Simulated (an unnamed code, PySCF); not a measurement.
# The cost of calculations on As2

As2 has 2 atoms, and is taken here as neutral and with spin multiplicity 3, which need not be its ground state. A run at the CCSD(T)/aug-cc-pVTZ level (118 basis functions) needed 17 s in the unnamed code, on one NVIDIA H100 GPU and 2 threads of an AMD EPYC 7R13 (Zen 3).

Neighbour distances: As–As 2.18 Å. Single points, run with the unnamed code.

| Method | Basis | Energy (hartree) | Correlation energy (hartree) | Wall time | Hardware | Notes |
| --- | --- | --- | --- | --- | --- | --- |
| LDA | aug-cc-pVDZ (72 functions) | −4465.05224 | – | 9.0 s | 1 thread, Arm Neoverse V1 | unrestricted |
| PBE | aug-cc-pVDZ (72 functions) | −4470.96520 | – | 18 s | 1 thread, Arm Neoverse V1 | unrestricted |
| r²SCAN | aug-cc-pVDZ (72 functions) | −4471.61329 | – | 50 s | 1 thread, Arm Neoverse V1 | unrestricted |
| HF | aug-cc-pVDZ (72 functions) | −4468.31944 | – | 14 s | 1 thread, Arm Neoverse V1 | unrestricted |
| B3LYP | aug-cc-pVDZ (72 functions) | −4471.71696 | – | 24 s | 1 thread, Arm Neoverse V1 | unrestricted |
| PBE0 | aug-cc-pVDZ (72 functions) | −4471.09157 | – | 17 s | 1 thread, Arm Neoverse V1 | unrestricted |
| ωB97M-V | aug-cc-pVDZ (72 functions) | −4471.38842 | – | 44 s | 1 thread, Arm Neoverse V1 | unrestricted |
| B2PLYP | aug-cc-pVDZ (72 functions) | −4470.79923 | – | 21 s | 1 thread, Arm Neoverse V1 | 28 frozen orbitals; unrestricted |
| RPA@PBE | aug-cc-pVDZ (72 functions) | −4468.58916 | −0.30565 | 27 s | 1 thread, Arm Neoverse V1 | 28 frozen orbitals; unrestricted |
| FIC-NEVPT4(SD)(10,6) | STO-3G (36 functions) | −4418.57470 | – | 3.2 s | 1 thread, Arm Neoverse V1 | frozen core; restricted open-shell |
| CCSD(T) | aug-cc-pVDZ (72 functions) | −4468.51948 | −0.21404 | 37 s | 1 thread, Arm Neoverse V1 | 28 frozen orbitals; restricted open-shell |
| CCSD(T) | aug-cc-pVTZ (118 functions) | −4468.70533 | −0.25865 | 17 s | 1 × NVIDIA H100 + 2 threads, AMD EPYC 7R13 (Zen 3) | 28 frozen orbitals; restricted open-shell; also forces |

No ratio to PBE/aug-cc-pVDZ is drawn for the higher levels, because of different hardware or settings or searches for a lower state. ⟨S²⟩ of the unrestricted determinant reaches 2.50, against 2.00 for a pure spin state.

Another geometry was used too. Neighbour distances: As–As 2.09 Å. Single points, computed with PySCF 2.14.0. Settings: STO-3G (36 functions); unrestricted. Each run used 1 thread of an Arm Neoverse V2.

| Method | Energy (hartree) | Correlation energy (hartree) | Notes |
| --- | --- | --- | --- |
| PBE | −4420.26987 | – |  |
| r²SCAN | −4421.23167 | – |  |
| PBE0 | −4420.65802 | – |  |
| B2PLYP | −4420.41792 | – | 18 frozen orbitals |
| MP2 | −4418.51624 | −0.04559 | 18 frozen orbitals |
| CCSD(T) | −4418.53814 | −0.06749 | 18 frozen orbitals |
| CCSDT | −4418.54098 | −0.07033 | 18 frozen orbitals |

CCSDT lies 2.84 millihartree below CCSD(T).

Neighbour distances: As–As 2.09 Å. Single points, computed with the unnamed code. Each one ran with 1 thread of an Intel Xeon Platinum 8488C (Sapphire Rapids).

| Method | Basis | Energy (hartree) | Wall time | Notes |
| --- | --- | --- | --- | --- |
| PBE | cc-pVTZ (86 functions) | −4471.08968 | 13 s | unrestricted |
| full CI | STO-3G (36 functions) | −4418.58834 | 9.0 s | 18 frozen orbitals; restricted open-shell |

No ratio is drawn from the two times, since the runs differ in settings.

The CCSD(T)/aug-cc-pVTZ run was launched with `dft run in.yaml --threads 2 --pin off --events-out ev --progress --plain --max-ram 24576MiB --backend cuda --devices 0, --max-vram 18GiB`.

Each time is the wall time of a single run on a host shared with other jobs, which makes it rough. Other jobs may have used the GPU too. The unnamed code was a development build of December 2026, and later builds may differ in speed. Unless noted, its times include a search for a lower state from other starts. Results belong to these settings; their convergence is not shown here.
